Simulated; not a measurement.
# Timings for Ni3Al2: PBE, r²SCAN and more

The system is a crystal of composition Ni3Al2. A relaxation of cell and atoms at the r²SCAN level (10 atoms, 12×12×4 k mesh) needed 7.9 min, on 2 threads of an Intel Xeon 6975P-C (Granite Rapids).

Starting cell: 10 atoms, space group P4/mmm, edges of 2.869, 2.869 and 13.902 Å, angles of 90°, 11.44 Å³ per atom. Relaxations of cell and atoms, run with an electronic-structure code. Further output: populations. Settings: a 12×12×4 k mesh; spin-polarised.

| Method | Basis | Relaxed volume (Å³/atom) | Gap (eV) | Net moment (μB) | Wall time | Hardware | Notes |
| --- | --- | --- | --- | --- | --- | --- | --- |
| PBE | PAW, 420 eV | 11.85 | none | 0.21 | 13 min | 2 threads, Arm Neoverse N1 | also fields on a grid |
| PBEsol | PAW, 420 eV | 11.44 | none | 0.17 | 5.1 min | 2 threads, Arm Neoverse V2 | also fields on a grid |
| r²SCAN | PAW, 500 eV | 11.47 | none | 0.45 | 7.9 min | 2 threads, Intel Xeon 6975P-C (Granite Rapids) |  |

No ratio to PBE is drawn for r²SCAN, since the runs differ in hardware and settings.

The r²SCAN run was launched with `dft run input.yaml --threads 2 --pin off --max-ram 5120MiB --backend cpu --events-out ev --progress --plain --runs-dir out`.

Each time is the wall time of a single run on a shared host, where other jobs can slow it. The times of the program are those of a development build of December 2026. With spin, its times can include a search for a lower state. Some runs may not have reached the lowest state. Results belong to these settings; their convergence is not shown here.
